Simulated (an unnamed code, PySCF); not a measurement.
# The cost of calculations on C4H7BO3

C4H7BO3 (SMILES OB(O)C1=COCC1) has 15 atoms, and is taken here as neutral and with spin multiplicity 1. A run at the CCSD(T)/def2-SVP level (147 basis functions) needed 11 s in the unnamed code, on 4 threads of an AMD EPYC 9R45 (Zen 5).

Neighbour distances include: C–O 1.35 to 1.45 Å, B–O 1.37 to 1.38 Å, C–C 1.35 to 1.55 Å, B–C 1.54 Å. Single points, computed with the unnamed code. Each one ran with 4 threads of an AMD EPYC 9R45 (Zen 5).

| Method | Basis | Energy (hartree) | Correlation energy (hartree) | Wall time | Notes |
| --- | --- | --- | --- | --- | --- |
| MP2 | def2-TZVPP (346 functions) | −406.53370 | −1.45013 | 3.3 s | 8 frozen orbitals |
| CCSD(T) | def2-SVP (147 functions) | −405.86058 | −1.25175 | 11 s | 8 frozen orbitals |

No cost ratio is given, since the runs differ in settings.

Another geometry was used too. Neighbour distances include: C–O 1.35 to 1.43 Å, B–O 1.35 to 1.37 Å, C–C 1.34 to 1.54 Å, B–C 1.56 Å. NMR calculation with field gradients and fields on a grid, computed with PySCF 2.14.0 (with in-house routines). Settings: pcSseg-1 (171 functions); density fitting; PBE0. Result: mean C shielding 92.0 ppm, mean H shielding 27.53 ppm, HOMO–LUMO gap 6.24 eV.

Another geometry was used too. Neighbour distances include: C–O 1.35 to 1.43 Å, B–O 1.36 Å, C–C 1.34 to 1.54 Å, B–C 1.55 Å. Single point, run with the unnamed code. Settings: def2-SVP (147 functions); no search from other starts. r²SCAN-D4 took 0.64 s on 4 threads of an AMD EPYC 9R45 (Zen 5). Result: energy −406.72839 hartree.

The CCSD(T)/def2-SVP run was launched with `dft run input.yaml --threads 4 --pin off --max-ram 7830MiB --events-out events.jsonl --progress --plain --runs-dir runs`.

Each time is the wall time of a single run on a host shared with other jobs, which makes it rough. The times of the unnamed code are those of a development build of December 2026. Unless noted, its times include a search for a lower state from other starts. The results hold for the settings shown, and need not be converged.
